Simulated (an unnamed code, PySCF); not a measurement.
# How long does PBE0 take for C3H6BNO2?

C3H6BNO2 (SMILES N[BH-]1OC=CC=[O+]1) has 13 atoms, and is taken here as neutral and with spin multiplicity 1. A TDDFT calculation at the PBE0/def2-SVPD level (194 basis functions) needed 23 s in PySCF, on 1 thread of an Arm Neoverse V1.

Neighbour distances include: C–O 1.26 Å, B–O 1.55 to 1.58 Å, C–C 1.39 Å, B–N 1.46 Å. Single points, computed with the unnamed code. Each run used 2 threads of an Intel Xeon at 2.7 GHz.
- r²SCAN-D4 (def2-SVP, 128 functions; no search from other starts): energy −347.59128 hartree
- HF (STO-3G, 41 functions): energy −341.55044 hartree

Another geometry was used too. Neighbour distances include: C–O 1.26 Å, B–O 1.55 to 1.58 Å, B–N 1.46 Å, C–C 1.39 Å. TDDFT calculation with polarisability, run with PySCF 2.14.0 (with in-house routines). Settings: def2-SVPD (194 functions); density fitting. PBE0 (6 singlets and 2 triplets) took 23 s on 1 thread of an Arm Neoverse V1. Result: lowest singlet excitation 3.53 eV, HOMO–LUMO gap 4.50 eV.

The r²SCAN-D4/def2-SVP run was launched with `dft run input.yaml --threads 2 --pin off --max-ram 4350MiB --events-out events.jsonl --progress --plain --runs-dir runs`.

Each time is the wall time of a single run on a host shared with other jobs, which makes it rough. The results hold for the settings shown, and need not be converged.
